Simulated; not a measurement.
How long does PBE0 take for C2H7ClO3Si?

C2H7ClO3Si has 14 atoms, and is taken here as neutral and with spin multiplicity 1. A geometry optimisation at the PBE0-D4/STO-3G level (50 basis functions) took 2.2 min, on 1 thread of an Arm Neoverse V2. Every run below took under five minutes.

Neighbour distances at the start include: Si–Cl 2.13 Å, Si–O 1.68 Å, C–O 1.42 Å, O–H 1.01 Å. Geometry optimisations, run with an electronic-structure code. Settings: STO-3G (50 functions). Each one ran with 1 thread of an Arm Neoverse V2.

Method   Energy (hartree)  Dipole (D)  Wall time
LDA      −1038.32102       1.91        66 s
PBE0-D4  −1042.91612       1.92        2.2 min

No cost ratio is given, because of possibly different numbers of steps.

The PBE0-D4 run was launched with:
    dft run input.yaml --threads 1 --pin off --max-ram 2048MiB --backend cpu --events-out ev --progress --plain --runs-dir out

Times are wall-clock times, each measured once on a shared host, where other jobs can slow it. The times of the program are those of a development build of December 2026. Unless noted, its times include a search for a lower state from other starts. The results hold for the settings shown, and need not be converged.
